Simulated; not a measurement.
# CH2FGaSe at 2 levels of theory: results, times and hardware

CH2FGaSe (SMILES [F][GaH][CH]=[Se]) has 6 atoms, and is taken here as neutral and with spin multiplicity 3, which need not be its ground state. A run at the r²SCAN-D4/def2-SVP level (102 basis functions) needed 5.1 s, on 2 threads of an Arm Neoverse V1. Every run below took under ten seconds.

Neighbour distances include: C–Se 1.80 Å, Ga–F 1.75 Å, Ga–C 2.02 Å, Ga–H 1.56 Å. Single points, run with an electronic-structure code. Settings: unrestricted. Hardware for each run: 2 threads of an Arm Neoverse V1.
- r²SCAN-D4 (def2-SVP, 102 functions; no search from other starts): 5.1 s; energy −4464.79672 hartree
- HF (STO-3G, 48 functions): 9.6 s; energy −4411.07174 hartree

No cost ratio is given, since the runs differ in settings. ⟨S²⟩ of the unrestricted determinant reaches 2.65, against 2.00 for a pure spin state.

The r²SCAN-D4/def2-SVP run was launched with `dft run input.yaml --threads 2 --pin off --max-ram 4350MiB --events-out events.jsonl --progress --plain --runs-dir runs`.

Each time is the wall time of a single run on a shared host, where other jobs can slow it. The program was a development build of December 2026, and later builds may differ in speed. Unless noted, its times include a search for a lower state from other starts. Results belong to these settings; their convergence is not shown here.
